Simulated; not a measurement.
# The cost of calculations on LiCl

The system is a periodic cell of composition LiCl. A run at the HSE06 level (64 atoms, 1×1×1 k mesh) finished in 38 s, on one NVIDIA H100 GPU and 2 threads of an AMD EPYC 7R13 (Zen 3). Every run below took under a minute.

Cell: 64 atoms, space group Fm-3m, edges of 10.133 Å, angles of 90°, 16.26 Å³ per atom. Single points with forces, populations and analysis of states, computed with an electronic-structure code. Settings: a 1×1×1 k mesh; no spin polarisation. Hardware for each run: one NVIDIA H100 GPU and 2 threads of an AMD EPYC 7R13 (Zen 3).
- r²SCAN (plane waves to 500 eV with PAW; also fields on a grid): 23 s; gap 7.46 eV
- HSE06 (plane waves to 420 eV with PAW): 38 s; gap 7.95 eV

No ratio is drawn from the two times, since the runs differ in settings.

The HSE06 run was launched with `dft run in.yaml --threads 2 --pin off --max-ram 30400MiB --runs-dir r --events-out ev --progress --plain --backend cuda --devices 0, --max-vram 18GiB`.

Each time is the wall time of a single run on a shared host, where other jobs can slow it. Other jobs may have used the GPU too. The program was a development build of December 2026, and later builds may differ in speed. Gaps are read on the k mesh, which can miss the band edges. The results hold for the settings shown, and need not be converged.
